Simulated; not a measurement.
C3H3F2NO at 2 levels of theory: results, times and hardware

C3H3F2NO (SMILES NC(=O)C(F)=CF) has 10 atoms, and is taken here as neutral and with spin multiplicity 3, which need not be its ground state. A run at the PBE0/def2-SVPD level (173 basis functions) needed 9.0 s, on 2 threads of an Intel Xeon at 2.7 GHz. Every run below took under ten seconds.

Neighbour distances include: C–F 1.32 to 1.35 Å, C–O 1.22 Å, C–N 1.36 Å, C–C 1.34 to 1.49 Å. Single point, run with an electronic-structure code. Settings: def2-SVPD (173 functions); unrestricted. PBE0 took 9.0 s on 2 threads of an Intel Xeon at 2.7 GHz. Result: energy −444.86700 hartree.

Another geometry was used too. Neighbour distances include: C–F 1.33 to 1.35 Å, C–O 1.21 Å, C–N 1.35 Å, C–C 1.33 to 1.49 Å. Single point, computed with an electronic-structure code. Settings: def2-SVP (113 functions); unrestricted; no search from other starts. r²SCAN-D4 took 4.5 s on 2 threads of an Intel Xeon at 2.7 GHz. Result: energy −445.07642 hartree.

The PBE0/def2-SVPD run was launched with:
    dft run input.yaml --threads 2 --pin off --max-ram 4350MiB --events-out events.jsonl --progress --plain --runs-dir runs

Times are wall-clock times, each measured once on a shared host, where other jobs can slow it. The times of the program are those of a development build of December 2026. Unless noted, its times include a search for a lower state from other starts. Results belong to these settings; their convergence is not shown here.
